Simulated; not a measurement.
How long does CCSD(T) take for CdBr2?

CdBr2 has 3 atoms, and is taken here with a charge of −1 and with spin multiplicity 2. A run at the CCSD(T)/def2-SVPD level (116 basis functions) needed 25 s, on 4 threads of an Arm Neoverse V2, building on an earlier run. Every run below took under a minute.

Neighbour distances: Br–Br 2.90 Å. No bond of normal length joins Cd and Br2, which come within 3.30 Å. Single points, computed with an electronic-structure code. Settings: unrestricted; no search from other starts; core potential; started from an earlier run. Each run used 4 threads of an Arm Neoverse V2.

Method     Basis                       Energy (hartree)  Correlation energy (hartree)  Wall time  Notes
PBE-D4     def2-TZVPD (154 functions)  −5315.43564       –                             3.4 s      also forces
r²SCAN-D4  def2-TZVPD (154 functions)  −5316.22339       –                             6.5 s
BHLYP-D4   def2-TZVPD (154 functions)  −5316.09412       –                             6.0 s
PBE0-D4    def2-TZVPD (154 functions)  −5315.59474       –                             4.9 s
B2PLYP     def2-TZVPD (154 functions)  −5315.28333       –                             7.0 s      18 frozen orbitals
CCSD(T)    def2-SVPD (116 functions)   −5312.00872       −0.87290                      25 s       18 frozen orbitals

No ratio to PBE-D4/def2-TZVPD is drawn for the higher levels, since the runs differ in settings.

The CCSD(T)/def2-SVPD run was launched with:
    dft run in.yaml --threads 4 --pin off --events-out ev --progress --plain --max-ram 3916MiB

Times are wall-clock times, each measured once on a shared host, where other jobs can slow it. The program was a development build of December 2026, and later builds may differ in speed. Results belong to these settings; their convergence is not shown here.
